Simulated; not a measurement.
# C2F2N2O2Ti at 11 levels of theory: results, times and hardware

C2F2N2O2Ti (SMILES O=C=[N][Ti]([F])([F])[N]=C=O) has 9 atoms, and is taken here as neutral and with spin multiplicity 1. A run at the CCSD(T)/def2-TZVPP level (312 basis functions) needed 26 s, on one NVIDIA H100 GPU and 2 threads of an AMD EPYC 7R13 (Zen 3). Every run below took under a minute.

Neighbour distances: Ti–F 1.74 Å, Ti–N 1.86 Å, C–O 1.16 Å, C–N 1.20 Å. Single points, computed with an electronic-structure code. Each run used one NVIDIA H100 GPU and 2 threads of an AMD EPYC 7R13 (Zen 3).

| Method | Basis | Energy (hartree) | Correlation energy (hartree) | HOMO–LUMO gap (eV) | Dipole (D) | Wall time | Notes |
| --- | --- | --- | --- | --- | --- | --- | --- |
| LDA | def2-TZVPP (312 functions) | −1379.94557 | – | 3.66 | – | 7.0 s |  |
| BLYP-D4 | def2-TZVPP (312 functions) | −1385.83726 | – | 3.65 | – | 3.9 s |  |
| B97M-V | def2-TZVPP (312 functions) | −1385.48746 | – | 4.04 | – | 10 s |  |
| r²SCAN-D4 | def2-TZVPP (312 functions) | −1385.56415 | – | 4.01 | 0.06 | 10 s | also forces |
| HSE06-D4 | def2-TZVPP (312 functions) | −1385.02826 | – | 5.03 | – | 7.5 s |  |
| PBE0-D4 | def2-TZVPP (312 functions) | −1385.05948 | – | 5.79 | – | 9.5 s |  |
| r²SCAN0-D4 | def2-TZVPP (312 functions) | −1385.42467 | – | 6.05 | – | 8.0 s |  |
| B2PLYP | def2-TZVPP (312 functions) | −1385.33030 | – | – | – | 11 s | 13 frozen orbitals |
| MP2 | def2-QZVPP (549 functions) | −1384.38305 | −2.20808 | – | – | 8.5 s | 13 frozen orbitals |
| RPA@PBE | def2-TZVPP (312 functions) | −1385.03176 | −3.07613 | – | – | 17 s | 13 frozen orbitals |
| CCSD(T) | def2-TZVPP (312 functions) | −1384.26109 | −2.12424 | – | – | 26 s | 13 frozen orbitals |

No ratio to LDA/def2-TZVPP is drawn for the higher levels, because of different settings or a GPU on a shared host.

The CCSD(T)/def2-TZVPP run was launched with `dft run in.yaml --threads 2 --pin off --events-out ev --progress --plain --max-ram 32768MiB --backend cuda --devices 0, --max-vram 18GiB`.

Each time is the wall time of a single run on a shared host, where other jobs can slow it. Other jobs may have used the GPU too. The times of the program are those of a development build of December 2026. Unless noted, its times include a search for a lower state from other starts. Results belong to these settings; their convergence is not shown here.
